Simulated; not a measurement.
# InSi2H4F at 2 levels of theory: results, times and hardware

InSi2H4F (SMILES [F][In+][SiH-][SiH3]) has 8 atoms, and is taken here as neutral and with spin multiplicity 1. A run at the r²SCAN-D4/def2-SVP level (96 basis functions) needed 5.1 s, on 1 thread of an Intel Xeon at 2.5 GHz (Skylake/Cascade Lake). Every run below took under ten seconds.

Neighbour distances: In–Si 2.92 Å, In–F 2.13 Å, Si–Si 2.33 Å, Si–H 1.47 to 1.50 Å. Single points, computed with an electronic-structure code. Hardware for each run: 1 thread of an Intel Xeon at 2.5 GHz (Skylake/Cascade Lake).

| Method | Basis | Energy (hartree) | HOMO–LUMO gap (eV) | Wall time | Notes |
| --- | --- | --- | --- | --- | --- |
| r²SCAN-D4 | def2-SVP (96 functions) | −871.07515 | 2.33 | 5.1 s | no search from other starts; core potential |
| HF | STO-3G (54 functions) | −6354.34278 | – | 2.3 s |  |

No cost ratio is given, since the runs differ in settings.

The r²SCAN-D4/def2-SVP run was launched with `dft run input.yaml --threads 1 --pin off --max-ram 2610MiB --events-out events.jsonl --progress --plain --runs-dir runs`.

Each time is the wall time of a single run on a host shared with other jobs, which makes it rough. The times of the program are those of a development build of December 2026. Unless noted, its times include a search for a lower state from other starts. Results belong to these settings; their convergence is not shown here.
